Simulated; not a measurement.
# Timings for ZnSi11O23: PBE, HSE06 and more

The system is a supercell of composition ZnSi11O23 with a charge of −1 per cell. A run at the HSE06 level (35 atoms, 1×1×1 shifted k mesh) took 27 s, on 8 threads of an AMD EPYC 9R45 (Zen 5), building on an earlier run. Every run below took under a minute.

Cell: 35 atoms, edges of 7.454, 7.454 and 10.042 Å, angles of 70.3°, 70.3° and 71.4°, 13.75 Å³ per atom. Single points with forces, run with an electronic-structure code. Settings: a 1×1×1 shifted k mesh; spin-polarised; total moment held. Each run used 8 threads of an AMD EPYC 9R45 (Zen 5).
- LDA (plane waves to 420 eV with PAW (an earlier set)): 2.7 s; gap 0.99 eV, largest force 0.443 eV/Å, net moment 1.00 μB
- PBE (plane waves to 550 eV with PAW (an earlier set)): 3.8 s; gap 1.42 eV, largest force 0.018 eV/Å, net moment 1.00 μB
- r²SCAN (plane waves to 500 eV with PAW (an earlier set)): 6.0 s; gap 2.18 eV, largest force 0.541 eV/Å, net moment 1.00 μB
- HSE06 (plane waves to 420 eV with PAW (an earlier set); started from an earlier run; also populations, field gradients and analysis of states): 27 s; gap 2.88 eV, largest force 0.773 eV/Å, net moment 1.00 μB

No ratio to PBE is drawn for r²SCAN or HSE06, since the runs differ in settings. The gap is 1.89 eV wider with HSE06 than with LDA.

The HSE06 run was launched with `dft run input.yaml --threads 8 --pin off --max-ram 18841MiB --backend cpu --events-out ev --progress --plain --runs-dir out`.

Times are wall-clock times, each measured once on a host shared with other jobs, which makes it rough. The program was a development build of December 2026, and later builds may differ in speed. With spin, its times can include a search for a lower state. Gaps lie between the cell's highest filled and lowest empty level on the k mesh. The 1×1×1 mesh is coarse, and a denser one would cost more. The results hold for the settings shown, and need not be converged.
